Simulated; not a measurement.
# How long does B3LYP5 take for C3H5FSi?

C3H5FSi (SMILES C#CC(F)[SiH3]) has 10 atoms, and is taken here as neutral and with spin multiplicity 3, which need not be its ground state. A run at the B3LYP5/def2-TZVPD level (239 basis functions) needed 45 s, on 4 threads of an Arm Neoverse V1. Every run below took under a minute.

Neighbour distances include: Si–C 1.91 Å, C–F 1.40 Å, C–C 1.20 to 1.44 Å, Si–H 1.48 Å. Single point, computed with an electronic-structure code. Settings: def2-TZVPD (239 functions); unrestricted. B3LYP5 took 45 s on 4 threads of an Arm Neoverse V1. Result: energy −506.33351 hartree.

Another geometry was used too. Neighbour distances include: Si–C 1.93 Å, C–F 1.40 Å, C–C 1.20 to 1.44 Å, Si–H 1.46 Å. Single point, run with an electronic-structure code. Settings: def2-SVP (99 functions); unrestricted; no search from other starts. r²SCAN-D4 took 17 s on 2 threads of an Intel Xeon at 2.5 GHz (Skylake/Cascade Lake). Result: energy −505.97287 hartree.

The B3LYP5/def2-TZVPD run was launched with `dft run in.yaml --threads 4 --pin off --events-out ev --progress --plain --max-ram 10444MiB`.

Each time is the wall time of a single run on a shared host, where other jobs can slow it. The times of the program are those of a development build of December 2026. Unless noted, its times include a search for a lower state from other starts. Results belong to these settings; their convergence is not shown here.
